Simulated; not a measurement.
# C4H10Cl2Zr: results and run times by method

C4H10Cl2Zr has 17 atoms, and is taken here as neutral and with spin multiplicity 3, which need not be its ground state. A run at the PBE0-D4/def2-TZVP level (298 basis functions) finished in 93 s, on 4 threads of an Arm Neoverse V1. Every run below took under five minutes.

Neighbour distances: Zr–Cl 2.36 Å, Zr–C 2.20 Å, C–C 1.53 Å, C–H 1.11 to 1.12 Å. Single points, computed with an electronic-structure code. Settings: def2-TZVP (298 functions); unrestricted; no search from other starts; core potential. Each run used 4 threads of an Arm Neoverse V1.

| Method | Energy (hartree) | Wall time | Notes |
| --- | --- | --- | --- |
| PBE-D4 | −1125.44320 | 13 s | started from an earlier run |
| r²SCAN-D4 | −1125.88685 | 29 s | started from an earlier run |
| PBE0-D4 | −1125.51232 | 93 s |  |

No ratio to PBE-D4 is drawn for r²SCAN-D4 or PBE0-D4, because of different settings or a start from an earlier run.

The PBE0-D4 run was launched with `dft run in.yaml --threads 4 --pin off --events-out ev --progress --plain --max-ram 4787MiB`.

Each time is the wall time of a single run on a shared host, where other jobs can slow it. The program was a development build of December 2026, and later builds may differ in speed. Results belong to these settings; their convergence is not shown here.
